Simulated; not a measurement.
# The cost of calculations on C5H4FNS

C5H4FNS (SMILES C=Cc1scnc1F) has 12 atoms, and is taken here as neutral and with spin multiplicity 1. A run at the CCSD(T)/def2-SVP level (136 basis functions) took 30 s, on 4 threads of an Arm Neoverse V1. Every run below took under a minute.

Neighbour distances include: C–S 1.75 Å, C–F 1.33 Å, C–N 1.31 to 1.35 Å, C–C 1.35 to 1.45 Å. Single points, run with an electronic-structure code. Each one ran with 4 threads of an Arm Neoverse V1.
- MP2 (def2-TZVPP, 315 functions; 12 frozen orbitals): 11 s; energy −744.59075 hartree, correlation energy −1.40616 hartree
- CCSD(T) (def2-SVP, 136 functions; 12 frozen orbitals): 30 s; energy −743.85791 hartree, correlation energy −1.21500 hartree

No cost ratio is given, since the runs differ in settings.

Another geometry was used too. Neighbour distances include: C–S 1.73 to 1.74 Å, C–F 1.33 Å, C–N 1.29 to 1.34 Å, C–C 1.33 to 1.44 Å. Single point, run with an electronic-structure code. Settings: def2-SVP (136 functions); no search from other starts. r²SCAN-D4 took 2.2 s on 4 threads of an Arm Neoverse V1. Result: energy −745.10112 hartree.

The CCSD(T)/def2-SVP run was launched with `dft run input.yaml --threads 4 --pin off --max-ram 7830MiB --events-out events.jsonl --progress --plain --runs-dir runs`.

Times are wall-clock times, each measured once on a shared host, where other jobs can slow it. The times of the program are those of a development build of December 2026. Unless noted, its times include a search for a lower state from other starts. Results belong to these settings; their convergence is not shown here.
